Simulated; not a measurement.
# HgZn3S4 at 4 levels of theory: results, times and hardware

The system is a crystal of composition HgZn3S4. A run at the HSE06 level (8 atoms, 4×4×4 k mesh) finished in 65 s, on one NVIDIA H100 GPU and 2 threads of an AMD EPYC 7R13 (Zen 3).

Cell: 8 atoms, space group I-42m, edges of 6.746 Å, angles of 131.7°, 131.7° and 70.8°, 20.99 Å³ per atom. Single points with forces, stress and bands on a path, run with an electronic-structure code. Settings: no spin polarisation.

| Method | Basis | k mesh | Gap (eV) | Pressure (GPa) | Largest force (eV/Å) | Wall time | Hardware | Notes |
| --- | --- | --- | --- | --- | --- | --- | --- | --- |
| PBE | PAW, 420 eV | 6×6×6 | 1.28 | 2.1 | 0.013 | 22 s | 2 threads, AMD EPYC 7R13 (Zen 3) | also fields on a grid |
| r²SCAN | PAW, 500 eV | 6×6×6 | 1.72 | 0.0 | 0.000 | 24 s | 2 threads, AMD EPYC 7R13 (Zen 3) |  |
| HSE06 | PAW, 420 eV | 4×4×4 | 2.38 | 1.0 | 0.149 | 65 s | 1 × NVIDIA H100 + 2 threads, AMD EPYC 7R13 (Zen 3) |  |
| PBE0 | PAW, 420 eV | 4×4×4 | 3.03 | 0.8 | 0.144 | 70 s | 1 × NVIDIA H100 + 2 threads, AMD EPYC 7R13 (Zen 3) |  |

No ratio to PBE is drawn for r²SCAN, HSE06 or PBE0, since the runs differ in hardware or settings.

Starting cell: 8 atoms, space group I-42m, edges of 6.818 Å, angles of 131.7°, 131.7° and 70.7°, 21.63 Å³ per atom. Relaxation of cell and atoms, computed with an electronic-structure code. Settings: plane waves to 500 eV with PAW; a 6×6×6 k mesh; no spin polarisation. r²SCAN took 77 s on 2 threads of an AMD EPYC 7R13 (Zen 3). Result: relaxed volume 20.99 Å³/atom, gap 1.72 eV.

The r²SCAN (relaxation) run was launched with `dft run input.yaml --threads 2 --pin off --max-ram 29491MiB --backend cpu --events-out ev --progress --plain --runs-dir out`.

Each time is the wall time of a single run on a shared host, where other jobs can slow it. Other jobs may have used the GPU too. The times of the program are those of a development build of December 2026. Gaps are read on the k mesh, which can miss the band edges. Results belong to these settings; their convergence is not shown here.
